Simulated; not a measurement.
# Timings for C4H8Cl2Si: r²SCAN, CCSD(T) and more

C4H8Cl2Si (SMILES ClC1CCC[SiH]1Cl) has 15 atoms, and is taken here as neutral and with spin multiplicity 1. A run at the CCSD(T)/def2-SVP level (150 basis functions) needed 48 s, on 4 threads of an Arm Neoverse N1. Every run below took under a minute.

Neighbour distances include: Si–Cl 2.10 Å, C–Cl 1.84 Å, Si–C 1.90 to 1.91 Å, C–C 1.53 to 1.55 Å. Single points, computed with an electronic-structure code. Each run used 4 threads of an Arm Neoverse N1.

| Method | Basis | Energy (hartree) | Correlation energy (hartree) | Wall time | Notes |
| --- | --- | --- | --- | --- | --- |
| MP2 | def2-TZVPP (362 functions) | −1365.39996 | −1.18001 | 19 s | 19 frozen orbitals |
| CCSD(T) | def2-SVP (150 functions) | −1364.65973 | −1.02877 | 48 s | 19 frozen orbitals |

No ratio is drawn from the two times, since the runs differ in settings.

Another geometry was used too. Neighbour distances include: Si–Cl 2.02 Å, C–Cl 1.80 Å, Si–C 1.91 to 1.92 Å, C–C 1.52 to 1.53 Å. Single point, computed with an electronic-structure code. Settings: def2-SVP (150 functions); no search from other starts. r²SCAN-D4 took 4.2 s on 4 threads of an Arm Neoverse N1. Result: energy −1366.52711 hartree.

The CCSD(T)/def2-SVP run was launched with `dft run input.yaml --threads 4 --pin off --max-ram 7830MiB --events-out events.jsonl --progress --plain --runs-dir runs`.

Each time is the wall time of a single run on a host shared with other jobs, which makes it rough. The times of the program are those of a development build of December 2026. Unless noted, its times include a search for a lower state from other starts. Results belong to these settings; their convergence is not shown here.
